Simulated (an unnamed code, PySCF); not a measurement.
# C4H6BrCl at 4 levels of theory: results, times and hardware

C4H6BrCl (SMILES CC(Cl)=CCBr) has 12 atoms, and is taken here as neutral and with spin multiplicity 1. A run at the CCSD(T)/def2-SVP level (136 basis functions) took 23 s in the unnamed code, on 4 threads of an Arm Neoverse V1.

Neighbour distances: C–Br 2.00 Å, C–Cl 1.76 Å, C–C 1.35 to 1.50 Å, C–H 1.10 to 1.11 Å. Single points, computed with the unnamed code. Hardware for each run: 4 threads of an Arm Neoverse V1.
- MP2 (def2-TZVPP, 298 functions; 18 frozen orbitals): 8.1 s; energy −3188.06757 hartree, correlation energy −1.13607 hartree
- CCSD(T) (def2-SVP, 136 functions; 18 frozen orbitals): 23 s; energy −3187.28685 hartree, correlation energy −1.00078 hartree

No ratio is drawn from the two times, since the runs differ in settings.

Another geometry was used too. Neighbour distances: C–Br 1.98 Å, C–Cl 1.74 Å, C–C 1.33 to 1.49 Å, C–H 1.08 to 1.09 Å. TDDFT calculation with polarisability, run with PySCF 2.14.0 (with in-house routines). Settings: def2-SVPD (196 functions); density fitting; PBE0 (6 singlets and 2 triplets). Result: lowest singlet excitation 5.38 eV, HOMO–LUMO gap 6.32 eV.

Neighbour distances: C–Br 1.98 Å, C–Cl 1.74 Å, C–C 1.33 to 1.49 Å, C–H 1.08 to 1.09 Å. Single point, run with the unnamed code. Settings: def2-SVP (136 functions); no search from other starts. r²SCAN-D4 took 1.8 s on 4 threads of an Arm Neoverse V1. Result: energy −3189.67733 hartree.

The CCSD(T)/def2-SVP run was launched with `dft run input.yaml --threads 4 --pin off --max-ram 7830MiB --events-out events.jsonl --progress --plain --runs-dir runs`.

Times are wall-clock times, each measured once on a shared host, where other jobs can slow it. The unnamed code was a development build of December 2026, and later builds may differ in speed. Unless noted, its times include a search for a lower state from other starts. The results hold for the settings shown, and need not be converged.
